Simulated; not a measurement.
# C3H4N2OS: results and run times by method

C3H4N2OS (SMILES COc1ncsn1) has 11 atoms, and is taken here as neutral and with spin multiplicity 1. A run at the CCSD(T)/def2-SVP level (122 basis functions) needed 17 s, on 2 threads of an Intel Xeon at 2.7 GHz. Every run below took under a minute.

Neighbour distances include: N–S 1.66 Å, C–S 1.72 Å, C–O 1.32 to 1.41 Å, C–N 1.30 to 1.37 Å. Single points, computed with an electronic-structure code. Hardware for each run: 2 threads of an Intel Xeon at 2.7 GHz.
- MP2 (def2-TZVPP, 284 functions; 11 frozen orbitals): 9.6 s; energy −698.61066 hartree, correlation energy −1.27968 hartree
- CCSD(T) (def2-SVP, 122 functions; 11 frozen orbitals): 17 s; energy −697.93816 hartree, correlation energy −1.10500 hartree

No cost ratio is given, since the runs differ in settings.

Another geometry was used too. Neighbour distances include: N–S 1.63 Å, C–S 1.72 Å, C–O 1.32 to 1.42 Å, C–N 1.29 to 1.36 Å. Single point, run with an electronic-structure code. Settings: def2-SVP (122 functions); no search from other starts. r²SCAN-D4 took 2.9 s on 2 threads of an Intel Xeon at 2.7 GHz. Result: energy −699.08438 hartree.

The CCSD(T)/def2-SVP run was launched with `dft run input.yaml --threads 2 --pin off --max-ram 4350MiB --events-out events.jsonl --progress --plain --runs-dir runs`.

Times are wall-clock times, each measured once on a shared host, where other jobs can slow it. The program was a development build of December 2026, and later builds may differ in speed. Unless noted, its times include a search for a lower state from other starts. The results hold for the settings shown, and need not be converged.
